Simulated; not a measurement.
# Timings for CH5ISnZn: HF and r²SCAN

CH5ISnZn has 9 atoms, and is taken here as neutral and with spin multiplicity 1. A run at the r²SCAN-D4/def2-SVP level (122 basis functions) took 3.3 s, on 2 threads of an Arm Neoverse V1.

Neighbour distances include: Zn–I 2.76 Å, C–I 2.19 Å, Sn–C 2.32 Å, Sn–H 1.82 Å. Single points, computed with an electronic-structure code. Each one ran with 2 threads of an Arm Neoverse V1.

| Method | Basis | Energy (hartree) | Wall time | Notes |
| --- | --- | --- | --- | --- |
| r²SCAN-D4 | def2-SVP (122 functions) | −2332.32944 | 3.3 s | no search from other starts; core potential |
| HF | STO-3G (82 functions) | −14611.41175 | 23 s |  |

No ratio is drawn from the two times, since the runs differ in settings.

The r²SCAN-D4/def2-SVP run was launched with `dft run input.yaml --threads 2 --pin off --max-ram 4350MiB --events-out events.jsonl --progress --plain --runs-dir runs`.

Times are wall-clock times, each measured once on a shared host, where other jobs can slow it. The times of the program are those of a development build of December 2026. Unless noted, its times include a search for a lower state from other starts. The results hold for the settings shown, and need not be converged.
